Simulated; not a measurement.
# Timings for AlSiNH4O: HF and r²SCAN

AlSiNH4O has 8 atoms, and is taken here as neutral and with spin multiplicity 1. A run at the r²SCAN-D4/def2-SVP level (84 basis functions) needed 2.5 s, on 2 threads of an Intel Xeon at 2.5 GHz (Skylake/Cascade Lake). Every run below took under ten seconds.

Neighbour distances include: Al–Si 2.45 Å, Si–O 1.62 Å, Al–O 1.77 Å, Al–N 1.78 Å. Single points, run with an electronic-structure code. Each run used 2 threads of an Intel Xeon at 2.5 GHz (Skylake/Cascade Lake).
- r²SCAN-D4 (def2-SVP, 84 functions; no search from other starts): 2.5 s; energy −663.96493 hartree, HOMO–LUMO gap 2.74 eV
- HF (STO-3G, 32 functions): 0.37 s; energy −654.54599 hartree

No cost ratio is given, since the runs differ in settings.

The r²SCAN-D4/def2-SVP run was launched with `dft run input.yaml --threads 2 --pin off --max-ram 4350MiB --events-out events.jsonl --progress --plain --runs-dir runs`.

Times are wall-clock times, each measured once on a host shared with other jobs, which makes it rough. The program was a development build of December 2026, and later builds may differ in speed. Unless noted, its times include a search for a lower state from other starts. The results hold for the settings shown, and need not be converged.
